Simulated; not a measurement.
# The cost of calculations on C3H7NO2Si

C3H7NO2Si (SMILES CO[SiH](C#N)OC) has 14 atoms, and is taken here as neutral and with spin multiplicity 1. A run at the CCSD(T)/def2-TZVPP level (326 basis functions) needed 15 s, on one NVIDIA H100 GPU and 2 threads of an AMD EPYC 7R13 (Zen 3). Every run below took under a minute.

Neighbour distances include: Si–O 1.61 to 1.62 Å, Si–C 1.85 Å, C–O 1.41 Å, C–N 1.15 Å. Single points, run with an electronic-structure code. Each one ran with one NVIDIA H100 GPU and 2 threads of an AMD EPYC 7R13 (Zen 3).

| Method | Basis | Energy (hartree) | Correlation energy (hartree) | HOMO–LUMO gap (eV) | Dipole (D) | Wall time | Notes |
| --- | --- | --- | --- | --- | --- | --- | --- |
| PBE-D4 | def2-TZVPP (326 functions) | −612.90484 | – | 5.75 | 4.42 | 2.8 s | also forces |
| r²SCAN-D4 | def2-TZVPP (326 functions) | −613.23193 | – | 6.33 | 4.50 | 6.0 s | also forces |
| B3LYP-D4 | def2-TZVPP (326 functions) | −613.47847 | – | 7.88 | 4.55 | 6.5 s | also forces |
| PBE0-D4 | def2-TZVPP (326 functions) | −612.94517 | – | 8.32 | – | 4.9 s |  |
| ωB97X-V | def2-TZVPP (326 functions) | −613.28563 | – | 13.04 | – | 7.5 s |  |
| B2PLYP | def2-TZVPP (326 functions) | −613.07680 | – | – | – | 8.0 s | 11 frozen orbitals |
| MP2 | def2-QZVPP (622 functions) | −612.40027 | −1.35494 | – | – | 8.0 s | 11 frozen orbitals |
| CCSD(T) | def2-TZVPP (326 functions) | −612.37580 | −1.35497 | – | – | 15 s | 11 frozen orbitals |

No ratio to PBE-D4/def2-TZVPP is drawn for the higher levels, because of different settings or a GPU on a shared host.

The CCSD(T)/def2-TZVPP run was launched with `dft run in.yaml --threads 2 --pin off --events-out ev --progress --plain --max-ram 32768MiB --backend cuda --devices 0, --max-vram 18GiB`.

Times are wall-clock times, each measured once on a shared host, where other jobs can slow it. Other jobs may have used the GPU too. The program was a development build of December 2026, and later builds may differ in speed. Unless noted, its times include a search for a lower state from other starts. Results belong to these settings; their convergence is not shown here.
